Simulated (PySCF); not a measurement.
CH6GeN2O: results and run times by method

CH6GeN2O (SMILES [NH2][GeH2][NH]C=O) has 11 atoms, and is taken here as neutral and with spin multiplicity 1. An NMR calculation at the B3LYP/pcSseg-2 level (291 basis functions) took 49 s in PySCF, on 1 thread of an Arm Neoverse V1. Every run below took under five minutes.

Neighbour distances include: Ge–N 1.82 to 1.87 Å, C–O 1.22 Å, C–N 1.35 Å, Ge–H 1.54 Å. NMR calculations, computed with PySCF 2.14.0 (with in-house routines). Settings: pcSseg-2 (291 functions); density fitting. Hardware for each run: 1 thread of an Arm Neoverse V1.

Method  Mean C shielding (ppm)  Mean H shielding (ppm)  HOMO–LUMO gap (eV)  Wall time
BP86    12.1                    26.88                   5.17                77 s
PBE     12.0                    26.84                   5.12                63 s
B3LYP   7.2                     27.15                   7.01                49 s
B97-2   14.5                    27.17                   7.24                51 s
PBE0    11.7                    27.04                   7.53                47 s

With matching settings and hardware, PBE0 took about 0.74 times as long as PBE. A ratio under one can come from fewer iterations or a quieter host.

Times are wall-clock times, each measured once on a shared host, where other jobs can slow it. The results hold for the settings shown, and need not be converged.
